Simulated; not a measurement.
# The cost of calculations on CHClOS

CHClOS (SMILES Cl.O=C=S) has 5 atoms, and is taken here as neutral and with spin multiplicity 1. A run at the CCSD(T)/def2-TZVPPD level (196 basis functions) took 72 s, on 2 threads of an Arm Neoverse V1. Every run below took under five minutes.

Neighbour distances: C–S 1.55 Å, C–O 1.16 Å, Cl–H 1.28 Å. No bond of normal length joins HCl and COS, which come within 2.19 Å. Single points, computed with an electronic-structure code. Hardware for each run: 2 threads of an Arm Neoverse V1.

| Method | Basis | Energy (hartree) | Correlation energy (hartree) | Wall time | Notes |
| --- | --- | --- | --- | --- | --- |
| PBE-D4 | def2-TZVPPD (196 functions) | −971.95270 | – | 2.4 s |  |
| revPBE-D4 | def2-TZVPPD (196 functions) | −972.25467 | – | 2.4 s |  |
| B97M-V | def2-TZVPPD (196 functions) | −972.18471 | – | 9.0 s |  |
| r²SCAN-D4 | def2-TZVPPD (196 functions) | −972.31210 | – | 5.0 s |  |
| HF | STO-3G (29 functions) | −959.54182 | – | 0.15 s |  |
| B3LYP-D4 | def2-TZVPPD (196 functions) | −972.46446 | – | 3.5 s |  |
| HSE06-D4 | def2-TZVPPD (196 functions) | −971.98941 | – | 3.4 s |  |
| ωB97M-V | def2-TZVPPD (196 functions) | −972.34784 | – | 11 s |  |
| B2PLYP | def2-TZVPPD (196 functions) | −972.09636 | – | 6.0 s | 12 frozen orbitals |
| MP2 | def2-QZVPPD (320 functions) | −971.28164 | −0.81261 | 18 s | 12 frozen orbitals |
| CCSD(T) | def2-TZVPPD (196 functions) | −971.25850 | −0.81698 | 72 s | 12 frozen orbitals |

On like hardware and at like settings, ωB97M-V/def2-TZVPPD took about 4.6 times as long as PBE-D4/def2-TZVPPD, B2PLYP/def2-TZVPPD about 2.5 times and CCSD(T)/def2-TZVPPD about 30 times. No ratio to PBE-D4/def2-TZVPPD is drawn for MP2/def2-QZVPPD, since the runs differ in settings.

The CCSD(T)/def2-TZVPPD run was launched with `dft run in.yaml --threads 2 --pin off --events-out ev --progress --plain --max-ram 5222MiB`.

Times are wall-clock times, each measured once on a host shared with other jobs, which makes it rough. The program was a development build of December 2026, and later builds may differ in speed. Unless noted, its times include a search for a lower state from other starts. Results belong to these settings; their convergence is not shown here.
